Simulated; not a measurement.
# SiHF3: results and run times by method

SiHF3 has 5 atoms, and is taken here as neutral and with spin multiplicity 3, which need not be its ground state. A run at the PBE0-D4/def2-TZVP level (136 basis functions) took 5.5 s, on 4 threads of an Arm Neoverse V1. Every run below took under ten seconds.

Neighbour distances: Si–F 1.57 Å, Si–H 1.46 Å. Single points, run with an electronic-structure code. Settings: def2-TZVP (136 functions); unrestricted; no search from other starts. Each one ran with 4 threads of an Arm Neoverse V1.

| Method | Energy (hartree) | Wall time | Notes |
| --- | --- | --- | --- |
| PBE-D4 | −589.20047 | 3.0 s | started from an earlier run |
| r²SCAN-D4 | −589.48178 | 6.5 s | started from an earlier run |
| PBE0-D4 | −589.21123 | 5.5 s |  |

No ratio to PBE-D4 is drawn for r²SCAN-D4 or PBE0-D4, because of different settings or a start from an earlier run.

The PBE0-D4 run was launched with `dft run in.yaml --threads 4 --pin off --events-out ev --progress --plain --max-ram 3916MiB`.

Times are wall-clock times, each measured once on a shared host, where other jobs can slow it. The times of the program are those of a development build of December 2026. The results hold for the settings shown, and need not be converged.
